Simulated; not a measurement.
# CH5BGaN at 11 levels of theory: results, times and hardware

CH5BGaN (SMILES [GaH2][N]1BC1) has 9 atoms, and is taken here as neutral and with spin multiplicity 1. A run at the CCSD(T)/def2-TZVPP level (211 basis functions) finished in 2.3 min, on 2 threads of an Arm Neoverse V1. Every run below took under five minutes.

Neighbour distances include: Ga–N 1.84 Å, C–N 1.49 Å, B–N 1.37 Å, B–C 1.54 Å. Single points, computed with an electronic-structure code. Hardware for each run: 2 threads of an Arm Neoverse V1.

| Method | Basis | Energy (hartree) | Correlation energy (hartree) | HOMO–LUMO gap (eV) | Dipole (D) | Wall time | Notes |
| --- | --- | --- | --- | --- | --- | --- | --- |
| BLYP-D4 | def2-TZVPP (211 functions) | −2045.61949 | – | 3.86 | – | 3.4 s |  |
| revPBE-D4 | def2-TZVPP (211 functions) | −2045.43113 | – | 3.95 | – | 2.9 s |  |
| B97M-V | def2-TZVPP (211 functions) | −2045.22762 | – | 4.31 | – | 14 s |  |
| r²SCAN-D4 | def2-TZVPP (211 functions) | −2045.50535 | – | 4.43 | 0.68 | 7.5 s | also forces |
| BHLYP-D4 | def2-TZVPP (211 functions) | −2045.50031 | – | 7.88 | – | 4.4 s |  |
| HSE06-D4 | def2-TZVPP (211 functions) | −2045.18109 | – | 5.18 | – | 4.6 s |  |
| PBE0-D4 | def2-TZVPP (211 functions) | −2045.18929 | – | 5.95 | – | 4.2 s |  |
| PBE-QIDH | def2-TZVPP (211 functions) | −2044.82808 | – | – | – | 7.5 s | 12 frozen orbitals |
| MP2 | def2-QZVPP (410 functions) | −2044.20530 | −0.97628 | – | – | 29 s | 12 frozen orbitals |
| RPA@PBE | def2-TZVPP (211 functions) | −2044.26174 | −1.13887 | – | – | 7.5 s | 12 frozen orbitals |
| CCSD(T) | def2-TZVPP (211 functions) | −2043.93448 | −0.75195 | – | – | 2.3 min | 12 frozen orbitals |

With matching settings and hardware, PBE-QIDH/def2-TZVPP took about 2.2 times as long as BLYP-D4/def2-TZVPP, RPA@PBE/def2-TZVPP about 2.2 times and CCSD(T)/def2-TZVPP about 40 times. No ratio to BLYP-D4/def2-TZVPP is drawn for r²SCAN-D4/def2-TZVPP or MP2/def2-QZVPP, since the runs differ in settings.

The CCSD(T)/def2-TZVPP run was launched with `dft run in.yaml --threads 2 --pin off --events-out ev --progress --plain --max-ram 4352MiB`.

Each time is the wall time of a single run on a host shared with other jobs, which makes it rough. The times of the program are those of a development build of December 2026. Unless noted, its times include a search for a lower state from other starts. Results belong to these settings; their convergence is not shown here.
